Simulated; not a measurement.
# Timings for MoHSO2F: HF and r²SCAN

MoHSO2F has 6 atoms, and is taken here as neutral and with spin multiplicity 3, which need not be its ground state. A run at the r²SCAN-D4/def2-SVP level (96 basis functions) needed 3.9 s, on 2 threads of an Arm Neoverse V2.

Neighbour distances include: Mo–S 2.24 Å, Mo–F 1.77 Å, Mo–O 1.67 Å, O–O 1.26 Å. Single points, run with an electronic-structure code. Settings: unrestricted. Each one ran with 2 threads of an Arm Neoverse V2.

| Method | Basis | Energy (hartree) | Wall time | Notes |
| --- | --- | --- | --- | --- |
| r²SCAN-D4 | def2-SVP (96 functions) | −716.77600 | 3.9 s | no search from other starts; core potential |
| HF | STO-3G (52 functions) | −4575.41577 | 10 s |  |

No cost ratio is given, since the runs differ in settings. ⟨S²⟩ of the unrestricted determinant reaches 2.28, against 2.00 for a pure spin state.

The r²SCAN-D4/def2-SVP run was launched with `dft run input.yaml --threads 2 --pin off --max-ram 5220MiB --events-out events.jsonl --progress --plain --runs-dir runs`.

Times are wall-clock times, each measured once on a host shared with other jobs, which makes it rough. The program was a development build of December 2026, and later builds may differ in speed. Unless noted, its times include a search for a lower state from other starts. The results hold for the settings shown, and need not be converged.
